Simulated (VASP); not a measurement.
# What PBEsol and HSE06 cost for Zn2Si4S2

The system is an interface cell of composition Zn2Si4S2. A run at the HSE06 level (8 atoms, 4×3×2 k mesh) needed 57 min in VASP, with 1 MPI rank on an Intel Xeon Platinum 8375C (Ice Lake).

Cell: 8 atoms, edges of 3.842, 5.433 and 7.620 Å, angles of 90°. Single points with forces and stress, computed with VASP 6.6.1. Settings: no spin polarisation.
- PBEsol (plane waves to 400 eV with PAW (S, Si, Zn); 6×4×3 mesh): 64 s with 1 MPI rank on an Intel Xeon Platinum 8488C (Sapphire Rapids); gap 1.09 eV, largest force 0.019 eV/Å
- r²SCAN (plane waves to 440 eV with PAW (S, Si, Zn); 4×3×2 mesh): 2.0 min with 1 MPI rank on an Intel Xeon Platinum 8488C (Sapphire Rapids); gap 1.52 eV, largest force 0.168 eV/Å
- HSE06 (plane waves to 400 eV with PAW (S, Si, Zn); 4×3×2 mesh; also fields on a grid): 57 min with 1 MPI rank on an Intel Xeon Platinum 8375C (Ice Lake); gap 1.96 eV, largest force 0.329 eV/Å

No ratio to PBEsol is drawn for r²SCAN or HSE06, since the runs differ in hardware or settings. The times of r²SCAN and HSE06 include a first step with PBE, which took 37 s and 46 s.

Each step of the HSE06 run was launched with `mpirun -np 1 vasp_std > vasp.out`.

Each time is the wall time of a single run on a host shared with other jobs, which makes it rough. Gaps lie between the cell's highest filled and lowest empty level on the k mesh. Results belong to these settings; their convergence is not shown here.
